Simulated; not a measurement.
# Al31As32 at 2 levels of theory: results, times and hardware

The system is a supercell of composition Al31As32 with a charge of +1 per cell. A run at the HSE06 level (63 atoms, 1×1×1 shifted k mesh) needed 76 s, on one NVIDIA H100 GPU and 4 threads of an AMD EPYC 7R13 (Zen 3). Every run below took under five minutes.

Cell: 63 atoms, edges of 11.348 Å, angles of 90°, 23.20 Å³ per atom. Single point with forces, populations and analysis of states, computed with an electronic-structure code. Settings: plane waves to 420 eV with PAW; a 1×1×1 shifted k mesh; no spin polarisation; symmetry off. HSE06 took 76 s on one NVIDIA H100 GPU and 4 threads of an AMD EPYC 7R13 (Zen 3). Result: largest force 0.256 eV/Å.

At one k point in this cell, the results of HSE06 may be off.

Starting cell: 63 atoms, edges of 11.348 Å, angles of 90°, 23.20 Å³ per atom. Its atoms' positions may differ from those above. Relaxation of the atoms, run with an electronic-structure code. Further output: populations. Settings: plane waves to 420 eV with PAW; a 1×1×1 shifted k mesh; no spin polarisation; symmetry off. PBEsol took 34 s on one NVIDIA H100 GPU and 4 threads of an AMD EPYC 7R13 (Zen 3). Result: gap 0.37 eV.

The HSE06 run was launched with `dft run in.yaml --threads 4 --pin off --max-ram 61750MiB --runs-dir r --events-out ev --progress --plain --backend cuda --devices 0, --max-vram 37GiB`.

Times are wall-clock times, each measured once on a shared host, where other jobs can slow it. Other jobs may have used the GPU too. The program was a development build of December 2026, and later builds may differ in speed. Gaps lie between the cell's highest filled and lowest empty level on the k mesh. Results belong to these settings; their convergence is not shown here.
